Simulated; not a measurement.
# Timings for GaSiH3O: r²SCAN, CCSD(T) and more

GaSiH3O has 6 atoms, and is taken here as neutral and with spin multiplicity 1. A run at the CCSD(T)/def2-TZVPP level (163 basis functions) finished in 30 s, on 2 threads of an Arm Neoverse V2. Every run below took under a minute.

Neighbour distances include: Ga–Si 2.58 Å, Ga–O 2.00 Å, Si–O 1.92 Å, Si–H 1.49 Å. Single points, run with an electronic-structure code. Each one ran with 2 threads of an Arm Neoverse V2.
- r²SCAN-D4 (def2-SVP, 79 functions; no search from other starts): 1.2 s; energy −2290.90381 hartree
- HF (STO-3G, 35 functions): 0.38 s; energy −2261.98865 hartree

No cost ratio is given, since the runs differ in settings.

Another geometry was used too. Neighbour distances include: Ga–Si 2.59 Å, Ga–O 2.16 Å, Si–O 1.80 Å, Si–H 1.52 Å. Single point, run with an electronic-structure code. Settings: def2-TZVPP (163 functions). CCSD(T) (15 frozen orbitals) took 30 s on 2 threads of an Arm Neoverse V2. Result: energy −2289.45977 hartree, correlation energy −0.61697 hartree.

The CCSD(T)/def2-TZVPP run was launched with `dft run input.yaml --threads 2 --pin off --max-ram 4350MiB --events-out events.jsonl --progress --plain --runs-dir runs`.

Times are wall-clock times, each measured once on a shared host, where other jobs can slow it. The times of the program are those of a development build of December 2026. Unless noted, its times include a search for a lower state from other starts. Results belong to these settings; their convergence is not shown here.
